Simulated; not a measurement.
# How long does CCSD(T) take for C5H5FOS?

C5H5FOS (SMILES COc1cscc1F) has 13 atoms, and is taken here as neutral and with spin multiplicity 1. A run at the CCSD(T)/def2-SVP level (141 basis functions) finished in 61 s, on 2 threads of an Arm Neoverse V1. Every run below took under five minutes.

Neighbour distances include: C–S 1.72 Å, C–F 1.32 Å, C–O 1.34 to 1.40 Å, C–C 1.36 to 1.43 Å. Single points, computed with an electronic-structure code. Each one ran with 2 threads of an Arm Neoverse V1.
- MP2 (def2-TZVPP, 329 functions; 12 frozen orbitals): 20 s; energy −765.64533 hartree, correlation energy −1.45244 hartree
- CCSD(T) (def2-SVP, 141 functions; 12 frozen orbitals): 61 s; energy −764.86152 hartree, correlation energy −1.24182 hartree

No ratio is drawn from the two times, since the runs differ in settings.

Another geometry was used too. Neighbour distances include: C–S 1.71 to 1.72 Å, C–F 1.34 Å, C–O 1.35 to 1.41 Å, C–C 1.36 to 1.43 Å. Single point, computed with an electronic-structure code. Settings: def2-SVP (141 functions); no search from other starts. r²SCAN-D4 took 3.6 s on 2 threads of an Arm Neoverse V1. Result: energy −766.14173 hartree, HOMO–LUMO gap 4.63 eV.

The CCSD(T)/def2-SVP run was launched with `dft run input.yaml --threads 2 --pin off --max-ram 5220MiB --events-out events.jsonl --progress --plain --runs-dir runs`.

Times are wall-clock times, each measured once on a shared host, where other jobs can slow it. The times of the program are those of a development build of December 2026. Unless noted, its times include a search for a lower state from other starts. Results belong to these settings; their convergence is not shown here.
